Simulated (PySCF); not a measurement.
# Timings for C7H8BF: HCTH407, PBE0 and more

C7H8BF (SMILES FCC1=CC=CBC=C1) has 17 atoms, and is taken here as neutral and with spin multiplicity 1. An NMR calculation at the PBE0/pcSseg-1 level (193 basis functions) took 45 s in PySCF, on 1 thread of an Arm Neoverse N1.

Neighbour distances include: C–F 1.37 Å, C–C 1.36 to 1.51 Å, B–C 1.52 to 1.53 Å, C–H 1.08 to 1.10 Å. NMR calculations, computed with PySCF 2.14.0 (with in-house routines). Settings: density fitting. Each run used 1 thread of an Arm Neoverse N1.
- HCTH407 (6-31G, 97 functions): 30 s; mean C shielding 68.1 ppm, mean H shielding 25.49 ppm, HOMO–LUMO gap 3.61 eV
- PW91 (pcseg-1, 166 functions): 50 s; mean C shielding 50.9 ppm, mean H shielding 24.22 ppm, HOMO–LUMO gap 3.49 eV
- PBE0 (pcSseg-1, 193 functions; also field gradients): 45 s; mean C shielding 42.8 ppm, mean H shielding 24.17 ppm, HOMO–LUMO gap 5.18 eV

No ratio to HCTH407/6-31G is drawn for PBE0/pcSseg-1, since the runs differ in settings.

Times are wall-clock times, each measured once on a shared host, where other jobs can slow it. Results belong to these settings; their convergence is not shown here.
